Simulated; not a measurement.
# What PBEsol and HSE06 cost for Cs8Sn8PI23

The system is a supercell of composition Cs8Sn8PI23 with a charge of −1 per cell. A run at the HSE06 level (40 atoms, 1×1×1 shifted k mesh) took 58 s, on one NVIDIA GB200 GPU and 8 threads of an Arm Neoverse V2. Every run below took under a minute.

Cell: 40 atoms, edges of 12.314 Å, angles of 90°, 46.69 Å³ per atom. Single point with forces, populations and analysis of states, run with an electronic-structure code. Settings: plane waves to 420 eV with PAW; a 1×1×1 shifted k mesh; spin-polarised; symmetry off. HSE06 took 58 s on one NVIDIA GB200 GPU and 8 threads of an Arm Neoverse V2. Result: largest force 0.237 eV/Å.

At one k point in this cell, the results of HSE06 may be off.

Starting cell: 40 atoms, edges of 12.314 Å, angles of 90°, 46.69 Å³ per atom. Its atoms' positions may differ from those above. Relaxation of the atoms, computed with an electronic-structure code. Further output: populations. Settings: plane waves to 420 eV with PAW; a 1×1×1 shifted k mesh; spin-polarised; symmetry off. PBEsol took 30 s on one NVIDIA GB200 GPU and 8 threads of an Arm Neoverse V2. Result: gap 0.34 eV, net moment 1.00 μB.

The HSE06 run was launched with `dft run in.yaml --threads 8 --pin off --max-ram 118750MiB --runs-dir r --events-out ev --progress --plain --backend cuda --devices 0, --max-vram 170GiB`.

Each time is the wall time of a single run on a shared host, where other jobs can slow it. Other jobs may have used the GPU too. The times of the program are those of a development build of December 2026. With spin, its times can include a search for a lower state. Gaps lie between the cell's highest filled and lowest empty level on the k mesh. The results hold for the settings shown, and need not be converged.
